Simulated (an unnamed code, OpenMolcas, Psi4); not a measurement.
# The cost of calculations on CH3BFN

CH3BFN has 7 atoms, and is taken here with a charge of −1 and with spin multiplicity 2. A run at the CCSD(T)/aug-cc-pVDZ level (119 basis functions) needed 3.7 min in the unnamed code, on 1 thread of an Intel Xeon Platinum 8259CL (Cascade Lake).

Neighbour distances include: C–F 1.34 Å, C–N 1.22 Å, B–N 1.36 Å, C–H 1.09 Å. Single points, run with the unnamed code. Settings: aug-cc-pVDZ (119 functions); unrestricted. Each run used 1 thread of an Intel Xeon Platinum 8259CL (Cascade Lake).

| Method | Energy (hartree) | Correlation energy (hartree) | Wall time | Notes |
| --- | --- | --- | --- | --- |
| BLYP | −219.31190 | – | 32 s |  |
| PBE | −219.11514 | – | 28 s |  |
| r²SCAN | −219.24637 | – | 46 s |  |
| HF | −218.17778 | – | 39 s |  |
| B3LYP | −219.36965 | – | 53 s |  |
| PBE0 | −219.11803 | – | 56 s |  |
| ωB97M-V | −219.27161 | – | 4.8 min |  |
| MP2 | −218.77293 | −0.59515 | 30 s | 4 frozen orbitals |
| CCSD(T) | −218.82398 | −0.64620 | 3.7 min | 4 frozen orbitals |

No ratio to PBE is drawn for the higher levels, because of different settings or searches for a lower state. The highest filled level lies above zero in at least one run, where the extra charge is then held only by the finite basis. MP2 gives 92 % of the correlation energy of CCSD(T).

The geometry is the same as above. Single points, run with Psi4 1.11. Settings: aug-cc-pVDZ (119 functions); unrestricted.

| Method | Energy (hartree) | Correlation energy (hartree) | Notes |
| --- | --- | --- | --- |
| PBE | −219.11515 | – | also forces |
| M06-L | −219.32363 | – |  |
| PBE0 | −219.11803 | – |  |
| B2PLYP | −219.16425 | – | 4 frozen orbitals; density fitting for correlation |
| MP2 | −218.77293 | −0.59515 | 4 frozen orbitals |
| MP3 | −218.79051 | −0.61273 | 4 frozen orbitals |

The highest filled level lies above zero in at least one run, where the extra charge is then held only by the finite basis.

The geometry is the same as above. Single points, computed with OpenMolcas 26.06. Settings: aug-cc-pVDZ (119 functions); unrestricted. Each run used 1 thread of an AMD EPYC 7R43 (Zen 3).

| Method | Energy (hartree) |
| --- | --- |
| PBE | −219.11516 |
| r²SCAN | −219.24637 |
| HF | −218.17778 |
| PBE0 | −219.11804 |

The highest filled level lies above zero in at least one run, where the extra charge is then held only by the finite basis.

The CCSD(T) run was launched with `dft run molecule.yaml --threads 1 --pin off --max-ram 3480MiB --events-out events.jsonl --progress --plain --runs-dir runs`.

Each time is the wall time of a single run on a host shared with other jobs, which makes it rough. The times of the unnamed code are those of a development build of December 2026. Unless noted, its times include a search for a lower state from other starts. Results belong to these settings; their convergence is not shown here.
